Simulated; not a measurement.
# The cost of calculations on CH4B2O

CH4B2O has 8 atoms, and is taken here as neutral and with spin multiplicity 1. A run at the CCSD(T)/def2-TZVPP level (180 basis functions) took 23 s, on 2 threads of an Intel Xeon Platinum 8375C (Ice Lake). Every run below took under a minute.

Neighbour distances include: C–O 1.53 Å, B–O 1.54 Å, B–C 1.45 to 1.74 Å, B–B 1.60 Å. Single points, computed with an electronic-structure code. Settings: def2-TZVPP (180 functions). Hardware for each run: 2 threads of an Intel Xeon Platinum 8375C (Ice Lake).

| Method | Energy (hartree) | Correlation energy (hartree) | HOMO–LUMO gap (eV) | Wall time | Notes |
| --- | --- | --- | --- | --- | --- |
| PBE-D4 | −165.19272 | – | – | 1.4 s |  |
| r²SCAN-D4 | −165.30780 | – | – | 2.4 s |  |
| B3LYP-D4 | −165.42058 | – | – | 2.0 s |  |
| PBE0-D4 | −165.20519 | – | 6.17 | 1.9 s |  |
| ωB97M-V | −165.33504 | – | – | 4.8 s |  |
| CCSD(T) | −165.04528 | −0.66656 | – | 23 s | 4 frozen orbitals |

At the same numerical settings on the same kind of machine, r²SCAN-D4 took about 1.7 times as long as PBE-D4, ωB97M-V about 3.3 times and CCSD(T) about 16 times.

The CCSD(T) run was launched with `dft run in.yaml --threads 2 --pin off --events-out ev --progress --plain --max-ram 4352MiB`.

Each time is the wall time of a single run on a shared host, where other jobs can slow it. The times of the program are those of a development build of December 2026. Unless noted, its times include a search for a lower state from other starts. The results hold for the settings shown, and need not be converged.
